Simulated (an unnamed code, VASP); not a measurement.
# MgH2: PBEsol and r²SCAN

The system is a crystal of composition MgH2. A relaxation of cell and atoms at the r²SCAN+rVV10 level (12 atoms, 6×4×6 k mesh) finished in 32 s in the unnamed code, on one NVIDIA H100 GPU and 2 threads of an AMD EPYC 7R13 (Zen 3).

Starting cell: 12 atoms, space group Pbcn, edges of 4.476, 5.393 and 4.894 Å, angles of 90°, 9.85 Å³ per atom. Relaxation of cell and atoms, computed with the unnamed code. Settings: plane waves to 500 eV with PAW; a 6×4×6 k mesh; no spin polarisation. r²SCAN+rVV10 took 32 s on one NVIDIA H100 GPU and 2 threads of an AMD EPYC 7R13 (Zen 3). Result: relaxed volume 9.81 Å³/atom, gap 4.25 eV.

The cell is the same as at the start above. Single point with forces and stress, computed with VASP 6.6.1. Settings: plane waves to 520 eV with PAW (H, Mg); a 6×4×4 k mesh; no spin polarisation; PBEsol. Result: gap 3.41 eV, pressure −0.2 GPa.

Each time is the wall time of a single run on a shared host, where other jobs can slow it. Other jobs may have used the GPU too. The unnamed code was a development build of December 2026, and later builds may differ in speed. Gaps are read on the k mesh, which can miss the band edges. Results belong to these settings; their convergence is not shown here.
